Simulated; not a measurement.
# The cost of calculations on C4H6BBr

C4H6BBr (SMILES BC(Br)=CC=C) has 12 atoms, and is taken here as neutral and with spin multiplicity 1. A run at the CCSD(T)/def2-SVP level (132 basis functions) finished in 15 s, on 2 threads of an Intel Xeon 6975P-C (Granite Rapids). Every run below took under a minute.

Neighbour distances include: C–Br 1.93 Å, C–C 1.36 to 1.45 Å, B–C 1.54 Å, C–H 1.10 to 1.11 Å. Single points, computed with an electronic-structure code. Hardware for each run: 2 threads of an Intel Xeon 6975P-C (Granite Rapids).

| Method | Basis | Energy (hartree) | Correlation energy (hartree) | Wall time | Notes |
| --- | --- | --- | --- | --- | --- |
| MP2 | def2-TZVPP (287 functions) | −2753.08703 | −1.01575 | 10 s | 14 frozen orbitals |
| CCSD(T) | def2-SVP (132 functions) | −2752.48209 | −0.92393 | 15 s | 14 frozen orbitals |

No cost ratio is given, since the runs differ in settings.

Another geometry was used too. Neighbour distances include: C–Br 1.93 Å, C–C 1.33 to 1.43 Å, B–C 1.53 Å, C–H 1.08 Å. Single point, run with an electronic-structure code. Settings: def2-SVP (132 functions); no search from other starts. r²SCAN-D4 took 1.6 s on 2 threads of an Intel Xeon 6975P-C (Granite Rapids). Result: energy −2754.41423 hartree, HOMO–LUMO gap 2.90 eV.

The CCSD(T)/def2-SVP run was launched with `dft run input.yaml --threads 2 --pin off --max-ram 5220MiB --events-out events.jsonl --progress --plain --runs-dir runs`.

Times are wall-clock times, each measured once on a host shared with other jobs, which makes it rough. The program was a development build of December 2026, and later builds may differ in speed. Unless noted, its times include a search for a lower state from other starts. The results hold for the settings shown, and need not be converged.
